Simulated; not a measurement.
How long does PBE0 take for AlSiH5O?

AlSiH5O (SMILES [AlH2][O][SiH3]) has 8 atoms, and is taken here as neutral and with spin multiplicity 3, which need not be its ground state. A run at the PBE0/def2-TZVPD level (171 basis functions) needed 4.8 s, on 1 thread of an AMD EPYC 9R45 (Zen 5). Every run below took under ten seconds.

Neighbour distances: Si–O 1.64 Å, Al–O 1.70 Å, Si–H 1.49 Å, Al–H 1.58 Å. Single point, run with an electronic-structure code. Settings: def2-TZVPD (171 functions); unrestricted. PBE0 took 4.8 s on 1 thread of an AMD EPYC 9R45 (Zen 5). Result: energy −609.76257 hartree.

Another geometry was used too. Neighbour distances: Si–O 1.65 Å, Al–O 1.67 Å, Si–H 1.46 Å, Al–H 1.53 Å. Single point, computed with an electronic-structure code. Settings: def2-SVP (75 functions); unrestricted; no search from other starts. r²SCAN-D4 took 1.6 s on 1 thread of an AMD EPYC 9R45 (Zen 5). Result: energy −609.71009 hartree.

The PBE0/def2-TZVPD run was launched with:
    dft run input.yaml --threads 1 --pin off --max-ram 2610MiB --events-out events.jsonl --progress --plain --runs-dir runs

Times are wall-clock times, each measured once on a host shared with other jobs, which makes it rough. The program was a development build of December 2026, and later builds may differ in speed. Unless noted, its times include a search for a lower state from other starts. The results hold for the settings shown, and need not be converged.
